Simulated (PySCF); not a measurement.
# How long does PBE0 take for SiH4O2Cl4?

SiH4O2Cl4 has 11 atoms, and is taken here as neutral and with spin multiplicity 1. An NMR calculation at the PBE0/pcSseg-1 level (174 basis functions) took 25 s in PySCF, on 1 thread of an Arm Neoverse V2. Every run below took under a minute.

Neighbour distances: Si–Cl 2.16 Å, Si–O 1.94 to 1.95 Å, O–H 0.97 to 0.98 Å. NMR calculations, run with PySCF 2.14.0 (with in-house routines). Settings: pcSseg-1 (174 functions); density fitting. Each run used 1 thread of an Arm Neoverse V2.

| Method | Mean H shielding (ppm) | HOMO–LUMO gap (eV) | Wall time | Notes |
| --- | --- | --- | --- | --- |
| PBE0 | 26.26 | 6.97 | 25 s | also field gradients and fields on a grid |
| ωB97X-D | 26.32 | 10.63 | 24 s |  |

No cost ratio is given, since the runs differ in settings.

Times are wall-clock times, each measured once on a shared host, where other jobs can slow it. The results hold for the settings shown, and need not be converged.
